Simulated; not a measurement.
# What PBE and CCSDT(Q) cost for Ga2AlH

Ga2AlH has 4 atoms, and is taken here with a charge of +1 and with spin multiplicity 4, which need not be its ground state. A run at the CCSDT(Q)/cc-pVDZ level (77 basis functions) finished in 89 s, on 1 thread of an Arm Neoverse V1.

Neighbour distances: Ga–Ga 2.59 Å, Ga–Al 2.57 Å. No bond of normal length joins Ga2Al and H, which come within 1.92 Å. Single points, run with an electronic-structure code. Settings: cc-pVDZ (77 functions). Hardware for each run: 1 thread of an Arm Neoverse V1.

| Method | Energy (hartree) | Correlation energy (hartree) | Wall time | Notes |
| --- | --- | --- | --- | --- |
| PBE | −4091.62299 | – | 26 s | unrestricted |
| r²SCAN | −4092.27868 | – | 33 s | unrestricted |
| HF | −4088.62563 | – | 10 s | unrestricted |
| B3LYP | −4092.45229 | – | 11 s | unrestricted |
| PBE0 | −4091.71455 | – | 11 s | unrestricted |
| ωB97M-V | −4092.09686 | – | 59 s | unrestricted |
| B2PLYP | −4091.37565 | – | 15 s | 33 frozen orbitals; unrestricted |
| MP2 | −4088.74976 | −0.13401 | 40 s | 33 frozen orbitals; restricted open-shell; also forces |
| RPA@PBE | −4088.86417 | −0.29139 | 33 s | 33 frozen orbitals; unrestricted |
| CCSD(T) | −4088.79330 | −0.16767 | 31 s | 33 frozen orbitals; unrestricted |
| CCSDT(Q) | −4088.79718 | −0.17155 | 89 s | 33 frozen orbitals; unrestricted |

No ratio to PBE is drawn for the higher levels, because of different settings or searches for a lower state. CCSDT(Q) lies 3.88 millihartree below CCSD(T). The T1 diagnostic reaches 0.080, so coupled cluster is less dependable here than usual.

The CCSDT(Q) run was launched with `dft run in.yaml --threads 1 --pin off --events-out ev --progress --plain --max-ram 2393MiB`.

Each time is the wall time of a single run on a host shared with other jobs, which makes it rough. The program was a development build of December 2026, and later builds may differ in speed. Unless noted, its times include a search for a lower state from other starts. The results hold for the settings shown, and need not be converged.
